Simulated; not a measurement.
# Timings for CH6AlClGe: r²SCAN and PBE0

CH6AlClGe (SMILES [CH3][GeH2][AlH][Cl]) has 10 atoms, and is taken here as neutral and with spin multiplicity 3, which need not be its ground state. A run at the PBE0/def2-TZVPD level (234 basis functions) took 9.6 s, on 2 threads of an Intel Xeon 6975P-C (Granite Rapids). Every run below took under ten seconds.

Neighbour distances include: Al–Ge 2.46 Å, Ge–C 1.96 Å, Al–Cl 2.12 Å, Ge–H 1.55 Å. Single point, computed with an electronic-structure code. Settings: def2-TZVPD (234 functions); unrestricted. PBE0 took 9.6 s on 2 threads of an Intel Xeon 6975P-C (Granite Rapids). Result: energy −2820.73666 hartree.

Another geometry was used too. Neighbour distances include: Al–Ge 2.43 Å, Ge–C 1.99 Å, Al–Cl 2.02 Å, Ge–H 1.53 Å. Single point, run with an electronic-structure code. Settings: def2-SVP (112 functions); unrestricted; no search from other starts. r²SCAN-D4 took 2.5 s on 2 threads of an Intel Xeon 6975P-C (Granite Rapids). Result: energy −2820.67141 hartree.

The PBE0/def2-TZVPD run was launched with `dft run input.yaml --threads 2 --pin off --max-ram 4350MiB --events-out events.jsonl --progress --plain --runs-dir runs`.

Times are wall-clock times, each measured once on a host shared with other jobs, which makes it rough. The program was a development build of December 2026, and later builds may differ in speed. Unless noted, its times include a search for a lower state from other starts. Results belong to these settings; their convergence is not shown here.
